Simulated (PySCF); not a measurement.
# How long does PBE0 take for B2Si2NH9O?

B2Si2NH9O (SMILES BOBN([SiH3])[SiH3]) has 15 atoms, and is taken here as neutral and with spin multiplicity 1. An NMR calculation at the PBE0/pcSseg-1 level (161 basis functions) finished in 26 s in PySCF, on 1 thread of an Intel Xeon Platinum 8581C (Emerald Rapids). Every run below took under a minute.

Neighbour distances include: Si–N 1.75 Å, B–O 1.30 to 1.32 Å, B–N 1.43 Å, Si–H 1.46 to 1.47 Å. NMR calculations, run with PySCF 2.14.0 (with in-house routines). Settings: pcSseg-1 (161 functions); density fitting. Each run used 1 thread of an Intel Xeon Platinum 8581C (Emerald Rapids).
- HCTH407: 16 s; mean H shielding 26.71 ppm, HOMO–LUMO gap 5.03 eV
- OLYP: 24 s; mean H shielding 26.75 ppm, HOMO–LUMO gap 5.03 eV
- PBE0 (also field gradients and fields on a grid): 26 s; mean H shielding 26.73 ppm, HOMO–LUMO gap 7.24 eV

No ratio to HCTH407 is drawn for PBE0, since the runs differ in settings.

Each time is the wall time of a single run on a host shared with other jobs, which makes it rough. Results belong to these settings; their convergence is not shown here.
